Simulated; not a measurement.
# The cost of calculations on C5H5FMoN2O2

C5H5FMoN2O2 has 16 atoms, and is taken here as neutral and with spin multiplicity 1. A run at the CCSD(T)/def2-TZVPP level (436 basis functions) finished in 4.7 min, on one NVIDIA H100 GPU and 2 threads of an AMD EPYC 7R13 (Zen 3), building on an earlier run. Every run below took under five minutes.

Neighbour distances include: Mo–F 1.94 Å, Mo–N 1.83 Å, Mo–C 2.33 to 2.43 Å, N–O 1.18 Å. Single points, computed with an electronic-structure code. Settings: no search from other starts; core potential. Each run used one NVIDIA H100 GPU and 2 threads of an AMD EPYC 7R13 (Zen 3).

| Method | Basis | Energy (hartree) | Correlation energy (hartree) | HOMO–LUMO gap (eV) | Dipole (D) | Wall time | Notes |
| --- | --- | --- | --- | --- | --- | --- | --- |
| LDA | def2-TZVP (380 functions) | −617.41601 | – | 1.38 | – | 3.2 s | started from an earlier run |
| PBE-D4 | def2-TZVP (380 functions) | −621.28730 | – | 1.42 | 4.41 | 3.2 s | started from an earlier run; also forces |
| r²SCAN-D4 | def2-TZVP (380 functions) | −621.59203 | – | 1.66 | – | 3.0 s | started from an earlier run |
| B3LYP-D4 | def2-TZVP (380 functions) | −621.84363 | – | 3.04 | – | 3.5 s | started from an earlier run |
| LC-ωPBE | def2-TZVP (380 functions) | −621.40655 | – | 7.98 | – | 3.7 s | started from an earlier run |
| PBE0 | def2-TZVPP (436 functions) | −621.18254 | – | – | 4.77 | 2.9 s | density fitting; also forces |
| MP2 | def2-TZVP (380 functions) | −620.43803 | −2.49932 | – | – | 4.4 s | 10 frozen orbitals; started from an earlier run |
| RPA@PBE | def2-TZVP (380 functions) | −621.41252 | −3.63354 | – | – | 4.2 s | 10 frozen orbitals; started from an earlier run |
| CCSD(T) | def2-TZVPP (436 functions) | −620.60573 | −2.65959 | – | – | 4.7 min | 10 frozen orbitals; started from an earlier run |

No ratio to PBE-D4/def2-TZVP is drawn for the higher levels, since the runs differ in settings.

The CCSD(T)/def2-TZVPP run was launched with `dft run in.yaml --threads 2 --pin off --events-out ev --progress --plain --max-ram 22528MiB --backend cuda --devices 0, --max-vram 18GiB`.

Each time is the wall time of a single run on a host shared with other jobs, which makes it rough. Other jobs may have used the GPU too. The times of the program are those of a development build of December 2026. Results belong to these settings; their convergence is not shown here.
